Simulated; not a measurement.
# GeH2ClF: results and run times by method

GeH2ClF has 5 atoms, and is taken here as neutral and with spin multiplicity 1. A geometry optimisation at the PBE0-D4/def2-SVP level (74 basis functions) needed 32 s, on 1 thread of an Arm Neoverse V2. Every run below took under a minute.

Neighbour distances at the start: Ge–F 1.75 Å, Ge–H 1.60 Å, Cl–H 1.33 Å. No bond of normal length joins GeHF and HCl, which come within 2.75 Å. Geometry optimisation, computed with an electronic-structure code. Settings: def2-SVP (74 functions). PBE0-D4 took 32 s on 1 thread of an Arm Neoverse V2. Result: energy −2637.25889 hartree, dipole 3.10 D.

Neighbour distances at the start: Ge–F 1.78 Å, Ge–H 1.63 Å, Cl–H 1.34 Å. No bond of normal length joins GeHF and HCl, which come within 2.75 Å. Geometry optimisation, run with an electronic-structure code. Settings: def2-SVP (74 functions). PBE-D4 took 19 s on 1 thread of an Arm Neoverse V1. Result: energy −2637.17097 hartree, dipole 3.15 D.

The PBE0-D4 run was launched with `dft run input.yaml --threads 1 --pin off --max-ram 2048MiB --backend cpu --events-out ev --progress --plain --runs-dir out`.

Times are wall-clock times, each measured once on a host shared with other jobs, which makes it rough. The times of the program are those of a development build of December 2026. Unless noted, its times include a search for a lower state from other starts. Results belong to these settings; their convergence is not shown here.
